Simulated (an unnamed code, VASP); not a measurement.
# The cost of calculations on Ag2O3

The system is a crystal of composition Ag2O3. A relaxation of cell and atoms at the r²SCAN+rVV10 level (10 atoms, 6×6×6 k mesh) finished in 95 s in the unnamed code, on 4 threads of an AMD EPYC (Zen 3).

Starting cell: 10 atoms, space group R-3c, edges of 5.784 Å, angles of 55.4°, 12.23 Å³ per atom. Relaxation of cell and atoms, run with the unnamed code. Further output: fields on a grid. Settings: plane waves to 500 eV with PAW; a 6×6×6 k mesh; no spin polarisation. r²SCAN+rVV10 took 95 s on 4 threads of an AMD EPYC (Zen 3). Result: relaxed volume 12.24 Å³/atom, no gap.

The cell is the same as at the start above. Single point with forces and stress, computed with VASP 6.6.1. Settings: plane waves to 600 eV with PAW (Ag, O); a 6×6×6 k mesh; no spin polarisation; PBEsol, with 1 MPI rank on an Intel Xeon. Result: no gap, pressure −0.5 GPa.

The r²SCAN+rVV10 run was launched with `dft run input.yaml --threads 4 --pin off --max-ram 4608MiB --backend cpu --events-out ev --progress --plain --runs-dir out`.

Times are wall-clock times, each measured once on a host shared with other jobs, which makes it rough. The times of the unnamed code are those of a development build of December 2026. The results hold for the settings shown, and need not be converged.
